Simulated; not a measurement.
# WNCl3: results and run times by method

WNCl3 has 5 atoms, and is taken here as neutral and with spin multiplicity 1. A run at the CCSD(T)/def2-TZVP level (182 basis functions) took 79 s, on 4 threads of an Arm Neoverse V2, building on an earlier run. Every run below took under five minutes.

Neighbour distances: W–Cl 2.26 Å, W–N 1.65 Å. Single points, computed with an electronic-structure code. Settings: def2-TZVP (182 functions); no search from other starts; core potential; started from an earlier run. Each one ran with 4 threads of an Arm Neoverse V2.

| Method | Energy (hartree) | Correlation energy (hartree) | HOMO–LUMO gap (eV) | Dipole (D) | Wall time | Notes |
| --- | --- | --- | --- | --- | --- | --- |
| BLYP-D4 | −1502.69785 | – | 3.39 | – | 2.0 s |  |
| PBE-D4 | −1502.13768 | – | 3.43 | – | 1.9 s |  |
| r²SCAN-D4 | −1502.62550 | – | 3.79 | 1.96 | 5.5 s | also forces |
| B3LYP-D4 | −1502.77053 | – | 5.06 | – | 2.9 s |  |
| LC-ωPBE | −1502.27092 | – | 10.43 | – | 2.8 s |  |
| PBE0-D4 | −1502.17249 | – | 5.53 | – | 2.8 s |  |
| PBE-QIDH | −1501.78841 | – | – | – | 4.9 s | 16 frozen orbitals |
| RPA@PBE | −1501.21547 | −1.75453 | – | – | 4.5 s | 16 frozen orbitals |
| CCSD(T) | −1500.78855 | −1.24730 | – | – | 79 s | 16 frozen orbitals |

No ratio to PBE-D4 is drawn for the higher levels, because of different settings or a start from an earlier run.

The CCSD(T) run was launched with `dft run in.yaml --threads 4 --pin off --events-out ev --progress --plain --max-ram 3916MiB`.

Times are wall-clock times, each measured once on a shared host, where other jobs can slow it. The times of the program are those of a development build of December 2026. Results belong to these settings; their convergence is not shown here.
